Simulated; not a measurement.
# Hf6In2O15: results and run times by method

The system is a periodic cell of composition Hf6In2O15. A relaxation of cell and atoms at the r²SCAN level (23 atoms, 2×4×4 k mesh) finished in 2.4 min, on 8 threads of an Intel Xeon 6975P-C (Granite Rapids). Every run below took under five minutes.

Starting cell: 23 atoms, space group P2, edges of 10.064, 5.032 and 5.172 Å, angles of 90°, 11.39 Å³ per atom. Relaxations of cell and atoms, run with an electronic-structure code. Settings: a 2×4×4 k mesh; no spin polarisation. Hardware for each run: 8 threads of an Intel Xeon 6975P-C (Granite Rapids).
- PBE (plane waves to 420 eV with PAW (an earlier set)): 97 s; relaxed volume 12.05 Å³/atom, gap 2.04 eV
- PBEsol (plane waves to 420 eV with PAW (an earlier set)): 75 s; relaxed volume 11.57 Å³/atom, gap 2.08 eV
- r²SCAN (plane waves to 500 eV with PAW (an earlier set)): 2.4 min; relaxed volume 11.67 Å³/atom, gap 2.68 eV

No ratio to PBE is drawn for r²SCAN, since the runs differ in settings.

The r²SCAN run was launched with `dft run input.yaml --threads 8 --pin off --max-ram 24576MiB --backend cpu --events-out ev --progress --plain --runs-dir out`.

Times are wall-clock times, each measured once on a shared host, where other jobs can slow it. The program was a development build of December 2026, and later builds may differ in speed. Gaps are read on the k mesh, which can miss the band edges. The results hold for the settings shown, and need not be converged.
